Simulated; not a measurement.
AlBHO at 13 levels of theory: results, times and hardware

AlBHO has 4 atoms, and is taken here as neutral and with spin multiplicity 2. A run at the CCSDT(Q)/cc-pVDZ level (51 basis functions) finished in 51 s, on 1 thread of an AMD EPYC 9R45 (Zen 5). Every run below took under a minute.

Neighbour distances: Al–O 1.60 Å, Al–B 2.03 Å, B–H 1.18 Å. Single points, run with an electronic-structure code. Settings: cc-pVDZ (51 functions); unrestricted. Each one ran with 1 thread of an AMD EPYC 9R45 (Zen 5).

Method    Energy (hartree)  Correlation energy (hartree)  Dipole (D)  Wall time  Notes
BLYP      −342.97155        –                             –           2.5 s
PBE       −342.72661        –                             –           2.4 s
r²SCAN    −342.90139        –                             4.71        3.7 s      also forces
HF        −341.92836        –                             –           1.3 s
B3LYP     −343.00455        –                             –           1.0 s
PBE0      −342.74445        –                             5.12        1.2 s      also forces
r²SCAN0   −342.87603        –                             –           1.8 s
B2PLYP    −342.77392        –                             –           1.6 s      7 frozen orbitals
MP2       −342.25160        −0.32324                      –           1.5 s      no frozen orbitals
RPA@PBE   −342.41595        −0.52767                      –           3.5 s      7 frozen orbitals
CCSD(T)   −342.27115        −0.34279                      –           11 s       7 frozen orbitals; also forces
BCCD(T)   −342.27136        −0.34300                      –           8.5 s      7 frozen orbitals
CCSDT(Q)  −342.27540        −0.34704                      –           51 s       7 frozen orbitals

No ratio to PBE is drawn for the higher levels, because of different settings or searches for a lower state. CCSDT(Q) lies 4.25 millihartree below CCSD(T).

The CCSDT(Q) run was launched with:
    dft run in.yaml --threads 1 --pin off --events-out ev --progress --plain --max-ram 2393MiB

Each time is the wall time of a single run on a shared host, where other jobs can slow it. The times of the program are those of a development build of December 2026. Unless noted, its times include a search for a lower state from other starts. Results belong to these settings; their convergence is not shown here.
